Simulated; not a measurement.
# Timings for Si4H8O: PBE, CCSD(T) and more

Si4H8O has 13 atoms, and is taken here as neutral and with spin multiplicity 1. A run at the CCSD(T)/def2-TZVPP level (311 basis functions) took 16 min, on 4 threads of an Arm Neoverse V2.

Neighbour distances: Si–Si 2.34 to 2.73 Å, Si–O 1.67 to 1.68 Å, Si–H 1.49 Å. Single points, run with an electronic-structure code. Each one ran with 4 threads of an Arm Neoverse V2.

| Method | Basis | Energy (hartree) | Correlation energy (hartree) | HOMO–LUMO gap (eV) | Dipole (D) | Wall time | Notes |
| --- | --- | --- | --- | --- | --- | --- | --- |
| PBE-D4 | def2-TZVPP (311 functions) | −1237.45472 | – | 4.29 | 0.87 | 3.9 s | also forces |
| r²SCAN-D4 | def2-TZVPP (311 functions) | −1237.99317 | – | 4.74 | 0.90 | 8.0 s | also forces |
| PBE0-D4 | def2-TZVPP (311 functions) | −1237.57323 | – | 6.08 | – | 6.0 s |  |
| ωB97M-V | def2-TZVPP (311 functions) | −1238.00643 | – | 9.67 | 1.01 | 20 s | also forces |
| ωB97X-V | def2-TZVPP (311 functions) | −1237.92731 | – | 10.19 | – | 13 s |  |
| B2PLYP | def2-TZVPP (311 functions) | −1237.59304 | – | – | – | 9.5 s | 21 frozen orbitals |
| MP2 | def2-QZVPP (577 functions) | −1236.20382 | −0.77677 | – | – | 39 s | 21 frozen orbitals |
| CCSD(T) | def2-TZVPP (311 functions) | −1236.21160 | −0.82408 | – | – | 16 min | 21 frozen orbitals |

At the same numerical settings on the same kind of machine, r²SCAN-D4/def2-TZVPP took about 2.0 times as long as PBE-D4/def2-TZVPP, and ωB97M-V/def2-TZVPP about 5.1 times. No ratio to PBE-D4/def2-TZVPP is drawn for the other higher levels, since the runs differ in settings.

The CCSD(T)/def2-TZVPP run was launched with `dft run in.yaml --threads 4 --pin off --events-out ev --progress --plain --max-ram 10444MiB`.

Each time is the wall time of a single run on a shared host, where other jobs can slow it. The program was a development build of December 2026, and later builds may differ in speed. Unless noted, its times include a search for a lower state from other starts. The results hold for the settings shown, and need not be converged.
